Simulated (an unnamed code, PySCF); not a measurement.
# Si3NH9Se: results and run times by method

Si3NH9Se (SMILES [SiH3]N([SiH3])[SiH2][SeH]) has 14 atoms, and is taken here as neutral and with spin multiplicity 1. A run at the r²SCAN/def2-QZVP level (612 basis functions) took 21 s in the unnamed code, on 4 threads of an Intel Xeon Platinum 8375C (Ice Lake).

Neighbour distances: Si–Se 2.28 Å, Si–N 1.73 to 1.75 Å, Se–H 1.44 Å, Si–H 1.46 Å. TDDFT calculation with polarisability, computed with PySCF 2.14.0 (with in-house routines). Settings: def2-SVPD (205 functions); density fitting; PBE0 (6 singlets and 2 triplets). Result: lowest singlet excitation 5.14 eV, HOMO–LUMO gap 6.39 eV.

Another geometry was used too. Neighbour distances: Si–Se 2.28 Å, Si–N 1.73 to 1.75 Å, Se–H 1.43 Å, Si–H 1.45 to 1.47 Å. Single point with forces, computed with the unnamed code. Settings: def2-QZVP (612 functions). r²SCAN took 21 s on 4 threads of an Intel Xeon Platinum 8375C (Ice Lake). Result: energy −3330.29283 hartree, HOMO–LUMO gap 5.34 eV, dipole 1.20 D.

The r²SCAN/def2-QZVP run was launched with `dft run input.yaml --threads 4 --pin off --max-ram 10800MiB --backend cpu --events-out ev --progress --plain --runs-dir out`.

Times are wall-clock times, each measured once on a shared host, where other jobs can slow it. The unnamed code was a development build of December 2026, and later builds may differ in speed. Unless noted, its times include a search for a lower state from other starts. The results hold for the settings shown, and need not be converged.
